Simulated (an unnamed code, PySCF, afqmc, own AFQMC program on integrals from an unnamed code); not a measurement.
# CH7Ge: results and run times by method

CH7Ge has 9 atoms, and is taken here as neutral and with spin multiplicity 2. A run at the CCSD(T)/def2-QZVPP level (356 basis functions) took 43 s in the unnamed code, on one NVIDIA H100 GPU and 1 thread of an AMD EPYC 7R13 (Zen 3).

Neighbour distances: Ge–H 1.53 to 1.89 Å, C–H 1.08 to 1.09 Å. The geometry need not be a minimum. Single points, computed with the unnamed code.

| Method | Basis | Energy (hartree) | Correlation energy (hartree) | Wall time | Hardware | Notes |
| --- | --- | --- | --- | --- | --- | --- |
| PBE | cc-pVDZ (76 functions) | −2118.78321 | – | 2.0 s | 1 thread, AMD EPYC 7R13 (Zen 3) | unrestricted |
| revPBE | cc-pVDZ (76 functions) | −2119.00071 | – | 2.0 s | 1 thread, AMD EPYC 7R13 (Zen 3) | unrestricted |
| r²SCAN | cc-pVDZ (76 functions) | −2119.13330 | – | 4.3 s | 1 thread, AMD EPYC 7R13 (Zen 3) | unrestricted |
| HF | cc-pVDZ (76 functions) | −2117.15712 | – | 1.4 s | 1 thread, AMD EPYC 7R13 (Zen 3) | unrestricted |
| B3LYP | cc-pVDZ (76 functions) | −2119.22669 | – | 2.6 s | 1 thread, AMD EPYC 7R13 (Zen 3) | unrestricted |
| PBE0 | cc-pVDZ (76 functions) | −2118.85410 | – | 2.6 s | 1 thread, AMD EPYC 7R13 (Zen 3) | unrestricted |
| ωB97M-V | cc-pVDZ (76 functions) | −2118.99911 | – | 9.5 s | 1 thread, AMD EPYC 7R13 (Zen 3) | unrestricted |
| B2PLYP | cc-pVDZ (76 functions) | −2118.68650 | – | 3.0 s | 1 thread, AMD EPYC 7R13 (Zen 3) | 15 frozen orbitals; unrestricted |
| RPA@PBE | cc-pVDZ (76 functions) | −2117.63998 | −0.51221 | 2.5 s | 1 thread, AMD EPYC 7R13 (Zen 3) | 15 frozen orbitals; unrestricted |
| MRCISD+Q(9,9) | cc-pVDZ (76 functions) | −2117.47797 | – | 9.0 s | 1 × NVIDIA H100 + 2 threads, AMD EPYC 7R13 (Zen 3) | frozen core; restricted open-shell |
| CCSD(T) | cc-pVDZ (76 functions) | −2117.47878 | −0.32166 | 16 s | 1 thread, AMD EPYC 7R13 (Zen 3) | 15 frozen orbitals; unrestricted; also forces |
| CCSD(T) | def2-QZVPP (356 functions) | −2117.65288 | −0.40073 | 43 s | 1 × NVIDIA H100 + 1 thread, AMD EPYC 7R13 (Zen 3) | 15 frozen orbitals; unrestricted |
| CCSDT(Q) | cc-pVDZ (76 functions) | −2117.48013 | −0.32301 | 28 s | 1 × NVIDIA H100 + 1 thread, AMD EPYC 7R13 (Zen 3) | 15 frozen orbitals; unrestricted |

No ratio to PBE/cc-pVDZ is drawn for the higher levels, because of different hardware or settings or searches for a lower state. CCSDT(Q)/cc-pVDZ lies 1.35 millihartree below CCSD(T)/cc-pVDZ.

The geometry is the same as above. Single point, computed with afqmc (an in-house AFQMC program). Settings: cc-pVDZ (76 functions); unrestricted; 15 correlated electrons; integrals made beforehand. AFQMC/CISD (phaseless, with the CISD trial state; statistical error 0.13 millihartree) result: energy −2117.48005 hartree.

Another geometry was used too. Neighbour distances: Ge–H 1.54 to 1.62 Å, C–H 1.08 Å. No bond of normal length joins GeH4 and CH3, which come within 1.73 Å. The geometry comes from a search for a transition state. Single points, run with PySCF 2.14.0. Settings: def2-TZVPP (177 functions); unrestricted; density fitting. Hardware for each run: 2 threads of an Intel Xeon 6975P-C (Granite Rapids).

| Method | Energy (hartree) | Dipole (D) | Notes |
| --- | --- | --- | --- |
| PBE-D4 | −2118.85110 | 0.53 |  |
| r²SCAN-D4 | −2119.19992 | 0.65 |  |
| ωB97M-V | −2119.06282 | 0.58 |  |
| PBE-QIDH | −2118.52643 | – | 15 frozen orbitals |

The CCSD(T)/def2-QZVPP run was launched with `dft run in.yaml --threads 1 --pin off --events-out ev --progress --plain --max-ram 16896MiB --backend cuda --devices 0, --max-vram 18GiB`.

Times are wall-clock times, each measured once on a host shared with other jobs, which makes it rough. Other jobs may have used the GPU too. The unnamed code was a development build of December 2026, and later builds may differ in speed. Unless noted, its times include a search for a lower state from other starts. Results belong to these settings; their convergence is not shown here.
